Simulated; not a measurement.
# What PBE and PBE0 cost for CuN2H8O2

CuN2H8O2 has 13 atoms, and is taken here with a charge of +1 and with spin multiplicity 1. A run at the PBE0-D4/def2-TZVP level (217 basis functions) needed 6.0 s, on 4 threads of an Arm Neoverse N1.

Neighbour distances: Cu–O 1.88 Å, Cu–N 2.09 Å, O–H 0.97 Å, N–H 1.02 to 1.04 Å. Single points, computed with an electronic-structure code. Settings: def2-TZVP (217 functions); no search from other starts. Each run used 4 threads of an Arm Neoverse N1.

| Method | Energy (hartree) | HOMO–LUMO gap (eV) | Wall time | Notes |
| --- | --- | --- | --- | --- |
| PBE-D4 | −1904.65927 | 0.92 | 4.0 s | started from an earlier run |
| LC-ωPBE | −1904.79094 | 8.30 | 6.0 s | started from an earlier run |
| PBE0-D4 | −1904.62742 | 3.52 | 6.0 s |  |

No ratio to PBE-D4 is drawn for LC-ωPBE or PBE0-D4, because of different settings or a start from an earlier run.

The PBE0-D4 run was launched with `dft run in.yaml --threads 4 --pin off --events-out ev --progress --plain --max-ram 4787MiB`.

Times are wall-clock times, each measured once on a shared host, where other jobs can slow it. The times of the program are those of a development build of December 2026. Results belong to these settings; their convergence is not shown here.
